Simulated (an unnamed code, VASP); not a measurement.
# The cost of calculations on AuSb3

The system is a crystal of composition AuSb3.

Starting cell: 4 atoms, space group P4/mmm, edges of 3.063, 3.063 and 11.815 Å, angles of 90°, 27.72 Å³ per atom. Relaxations of cell and atoms, run with VASP 6.6.1. Settings: no spin polarisation.

| Method | Basis | k mesh | Relaxed volume (Å³/atom) | Gap (eV) | Wall time | Hardware |
| --- | --- | --- | --- | --- | --- | --- |
| LDA | PAW (Au, Sb), 600 eV | 7×7×2 | 25.71 | none | 2.3 min | 1 MPI rank, Intel Xeon Platinum 8488C (Sapphire Rapids) |
| PBEsol | PAW (Au, Sb), 500 eV | 8×8×3 | 26.37 | none | 2.8 min | 1 MPI rank, Intel Xeon |
| r²SCAN | PAW (Au, Sb), 550 eV | 7×7×2 | 27.04 | none | 9.2 min | 1 MPI rank, Intel Xeon |

No ratio to LDA is drawn for r²SCAN, since the runs differ in hardware and settings. The time of r²SCAN includes a first relaxation with PBE, which took 2.0 min.

Another cell: 4 atoms, space group P4/mmm, edges of 3.072, 3.072 and 11.746 Å, angles of 90°, 27.72 Å³ per atom. Single points with forces, stress and populations, run with the unnamed code. Settings: plane waves to 420 eV with PAW; a 6×6×2 k mesh; no spin polarisation. Each run used 4 threads of an Arm Neoverse V1.

| Method | Gap (eV) | Pressure (GPa) | Largest force (eV/Å) | Notes |
| --- | --- | --- | --- | --- |
| PBE | none | 0.4 | 0.126 | also fields on a grid |
| PBE0 | none | −1.8 | 0.146 | also DOS |

The PBE0 run was launched with `dft run input.yaml --threads 4 --pin off --max-ram 8192MiB --backend cpu --events-out ev --progress --plain --runs-dir out`.

Each time is the wall time of a single run on a shared host, where other jobs can slow it. Results belong to these settings; their convergence is not shown here.
